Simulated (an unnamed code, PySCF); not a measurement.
# How long does PBE0 take for C4H2O3?

C4H2O3 (SMILES O=COc1cc1=O) has 9 atoms, and is taken here as neutral and with spin multiplicity 1. An NMR calculation at the PBE0/pcSseg-1 level (129 basis functions) finished in 7.1 s in PySCF, on 1 thread of an Intel Xeon 6975P-C (Granite Rapids).

Neighbour distances: C–O 1.19 to 1.36 Å, C–C 1.35 to 1.44 Å, C–H 1.07 to 1.10 Å. Single points, run with the unnamed code. Each run used 2 threads of an Intel Xeon at 2.7 GHz.

| Method | Basis | Energy (hartree) | Notes |
| --- | --- | --- | --- |
| r²SCAN-D4 | def2-SVP (108 functions) | −378.72173 | no search from other starts |
| HF | STO-3G (37 functions) | −372.14021 |  |

Neighbour distances: C–O 1.19 to 1.36 Å, C–C 1.35 to 1.44 Å, C–H 1.07 to 1.10 Å. NMR calculation with field gradients, run with PySCF 2.14.0 (with in-house routines). Settings: pcSseg-1 (129 functions); density fitting; continuum solvent, chloroform. PBE0 took 7.1 s on 1 thread of an Intel Xeon 6975P-C (Granite Rapids). Result: mean C shielding 34.7 ppm, mean H shielding 23.83 ppm, HOMO–LUMO gap 6.11 eV.

The r²SCAN-D4/def2-SVP run was launched with `dft run input.yaml --threads 2 --pin off --max-ram 4350MiB --events-out events.jsonl --progress --plain --runs-dir runs`.

Times are wall-clock times, each measured once on a host shared with other jobs, which makes it rough. The unnamed code was a development build of December 2026. Results belong to these settings; their convergence is not shown here.
